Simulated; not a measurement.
# What HF and r²SCAN cost for C6H2I2OS

C6H2I2OS (SMILES Ic1sc(I)c2occc12) has 12 atoms, and is taken here as neutral and with spin multiplicity 1. A run at the r²SCAN-D4/def2-SVP level (178 basis functions) took 2.2 s, on 8 threads of an Arm Neoverse V2. Every run below took under ten seconds.

Neighbour distances include: C–I 2.08 to 2.09 Å, C–S 1.73 to 1.74 Å, C–O 1.35 to 1.36 Å, C–C 1.35 to 1.43 Å. Single points, run with an electronic-structure code. Hardware for each run: 8 threads of an Arm Neoverse V2.

| Method | Basis | Energy (hartree) | HOMO–LUMO gap (eV) | Wall time | Notes |
| --- | --- | --- | --- | --- | --- |
| r²SCAN-D4 | def2-SVP (178 functions) | −1298.30413 | 3.18 | 2.2 s | no search from other starts; core potential |
| HF | STO-3G (100 functions) | −14393.97042 | – | 0.78 s |  |

No ratio is drawn from the two times, since the runs differ in settings.

The r²SCAN-D4/def2-SVP run was launched with `dft run input.yaml --threads 8 --pin off --max-ram 13920MiB --events-out events.jsonl --progress --plain --runs-dir runs`.

Times are wall-clock times, each measured once on a shared host, where other jobs can slow it. The times of the program are those of a development build of December 2026. Unless noted, its times include a search for a lower state from other starts. The results hold for the settings shown, and need not be converged.
